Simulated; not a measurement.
# What PBE and HSE06 cost for ZrSi

The system is a crystal of composition ZrSi. A run at the HSE06 level (4 atoms, 6×6×6 k mesh) needed 2.8 min, on 2 threads of an Arm Neoverse N1.

Cell: 4 atoms, space group Cmcm, edges of 5.327, 5.327 and 3.766 Å, angles of 90°, 90° and 138.5°, 17.71 Å³ per atom. Single points with forces, stress, populations and fields on a grid, computed with an electronic-structure code. Settings: no spin polarisation. Each run used 2 threads of an Arm Neoverse N1.
- PBE (plane waves to 420 eV with PAW; 10×10×10 mesh; also bands on a path, DOS and Bader charges): 85 s; no gap, pressure 0.0 GPa, largest force 0.000 eV/Å
- r²SCAN (plane waves to 500 eV with PAW; 10×10×10 mesh): 49 s; no gap, pressure −0.7 GPa, largest force 0.089 eV/Å
- HSE06 (plane waves to 420 eV with PAW; 6×6×6 mesh): 2.8 min; no gap, pressure −2.3 GPa, largest force 0.051 eV/Å

No ratio to PBE is drawn for r²SCAN or HSE06, since the runs differ in settings.

Starting cell: 4 atoms, space group Cmcm, edges of 5.303, 5.303 and 3.755 Å, angles of 90°, 90° and 138.5°, 17.49 Å³ per atom. Relaxations at fixed volume, run with an electronic-structure code. Settings: a 6×6×6 k mesh; no spin polarisation. Each one ran with 4 threads of an Arm Neoverse V2.
- PBEsol-D3(BJ) (plane waves to 420 eV with PAW): 4.2 s; no gap
- r²SCAN (plane waves to 500 eV with PAW): 11 s; no gap

No ratio is drawn from the two times, since the runs differ in settings.

The HSE06 run was launched with `dft run input.yaml --threads 2 --pin off --max-ram 2662MiB --backend cpu --events-out ev --progress --plain --runs-dir out`.

Each time is the wall time of a single run on a host shared with other jobs, which makes it rough. The times of the program are those of a development build of December 2026. The results hold for the settings shown, and need not be converged.
